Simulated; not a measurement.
# The cost of calculations on TaN3H5Cl

TaN3H5Cl (SMILES [NH]=[Ta]([NH2])([NH2])[Cl]) has 10 atoms, and is taken here as neutral and with spin multiplicity 1. A run at the CCSD(T)/def2-TZVPP level (261 basis functions) finished in 2.9 min, on 4 threads of an Intel Xeon Platinum 8488C (Sapphire Rapids). Every run below took under five minutes.

Neighbour distances: Ta–Cl 2.34 Å, Ta–N 1.76 to 1.98 Å, N–H 1.01 Å. Single points, computed with an electronic-structure code. Settings: core potential. Each one ran with 4 threads of an Intel Xeon Platinum 8488C (Sapphire Rapids).

| Method | Basis | Energy (hartree) | Correlation energy (hartree) | HOMO–LUMO gap (eV) | Dipole (D) | Wall time | Notes |
| --- | --- | --- | --- | --- | --- | --- | --- |
| BLYP-D4 | def2-TZVPP (261 functions) | −684.72452 | – | 4.77 | – | 1.8 s |  |
| revPBE-D4 | def2-TZVPP (261 functions) | −684.72276 | – | 4.80 | – | 1.8 s |  |
| B97M-V | def2-TZVPP (261 functions) | −684.62776 | – | 5.37 | – | 5.5 s |  |
| r²SCAN-D4 | def2-TZVPP (261 functions) | −684.68645 | – | 5.26 | 3.06 | 3.6 s | also forces |
| CAM-B3LYP-D4 | def2-TZVPP (261 functions) | −684.67011 | – | 9.48 | – | 3.1 s |  |
| HSE06-D4 | def2-TZVPP (261 functions) | −684.40338 | – | 6.21 | – | 2.8 s |  |
| PBE0-D4 | def2-TZVPP (261 functions) | −684.42078 | – | 6.99 | – | 2.6 s |  |
| PBE-QIDH | def2-TZVPP (261 functions) | −684.22034 | – | – | – | 4.8 s | 8 frozen orbitals |
| MP2 | def2-QZVPP (472 functions) | −683.80895 | −1.36634 | – | – | 15 s | 8 frozen orbitals |
| RPA@PBE | def2-TZVPP (261 functions) | −684.24163 | −1.89542 | – | – | 5.5 s | 8 frozen orbitals |
| CCSD(T) | def2-TZVPP (261 functions) | −683.73573 | −1.31487 | – | – | 2.9 min | 8 frozen orbitals |

At the same numerical settings on the same kind of machine, PBE-QIDH/def2-TZVPP took about 2.7 times as long as BLYP-D4/def2-TZVPP, RPA@PBE/def2-TZVPP about 3.1 times and CCSD(T)/def2-TZVPP about 100 times. No ratio to BLYP-D4/def2-TZVPP is drawn for r²SCAN-D4/def2-TZVPP or MP2/def2-QZVPP, since the runs differ in settings.

The CCSD(T)/def2-TZVPP run was launched with `dft run in.yaml --threads 4 --pin off --events-out ev --progress --plain --max-ram 10444MiB`.

Times are wall-clock times, each measured once on a host shared with other jobs, which makes it rough. The times of the program are those of a development build of December 2026. Unless noted, its times include a search for a lower state from other starts. Results belong to these settings; their convergence is not shown here.
